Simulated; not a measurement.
Timings for C3H6AlF: BLYP, CCSD(T) and more

C3H6AlF has 11 atoms, and is taken here as neutral and with spin multiplicity 1. A run at the CCSD(T)/def2-TZVPP level (250 basis functions) finished in 75 s, on 4 threads of an Intel Xeon Platinum 8488C (Sapphire Rapids). Every run below took under five minutes.

Neighbour distances include: Al–F 2.09 Å, Al–C 1.90 to 1.93 Å, C–F 1.49 Å, C–C 1.60 Å. Single points, run with an electronic-structure code. Each one ran with 4 threads of an Intel Xeon Platinum 8488C (Sapphire Rapids).

Method     Basis                       Energy (hartree)  Correlation energy (hartree)  HOMO–LUMO gap (eV)  Dipole (D)  Wall time  Notes
BLYP-D4    def2-TZVPP (250 functions)  −460.16680        –                             3.18                –           1.4 s
revPBE-D4  def2-TZVPP (250 functions)  −460.11797        –                             3.27                –           1.4 s
B97M-V     def2-TZVPP (250 functions)  −460.12683        –                             3.67                –           4.5 s
r²SCAN-D4  def2-TZVPP (250 functions)  −460.07790        –                             3.79                2.42        2.6 s      also forces
HSE06-D4   def2-TZVPP (250 functions)  −459.84831        –                             4.47                –           2.2 s
PBE0-D4    def2-TZVPP (250 functions)  −459.86598        –                             5.24                –           1.9 s
ωB97X-V    def2-TZVPP (250 functions)  −460.10948        –                             9.45                –           5.5 s
PBE-QIDH   def2-TZVPP (250 functions)  −459.73965        –                             –                   –           4.7 s      9 frozen orbitals
MP2        def2-QZVPP (478 functions)  −459.37349        −0.90111                      –                   –           18 s       9 frozen orbitals
RPA@PBE    def2-TZVPP (250 functions)  −459.77235        −1.37294                      –                   –           5.5 s      9 frozen orbitals
CCSD(T)    def2-TZVPP (250 functions)  −459.36601        −0.91056                      –                   –           75 s       9 frozen orbitals

On like hardware and at like settings, PBE-QIDH/def2-TZVPP took about 3.5 times as long as BLYP-D4/def2-TZVPP, RPA@PBE/def2-TZVPP about 4.1 times and CCSD(T)/def2-TZVPP about 55 times. No ratio to BLYP-D4/def2-TZVPP is drawn for r²SCAN-D4/def2-TZVPP or MP2/def2-QZVPP, since the runs differ in settings.

The CCSD(T)/def2-TZVPP run was launched with:
    dft run in.yaml --threads 4 --pin off --events-out ev --progress --plain --max-ram 10444MiB

Each time is the wall time of a single run on a shared host, where other jobs can slow it. The times of the program are those of a development build of December 2026. Unless noted, its times include a search for a lower state from other starts. The results hold for the settings shown, and need not be converged.
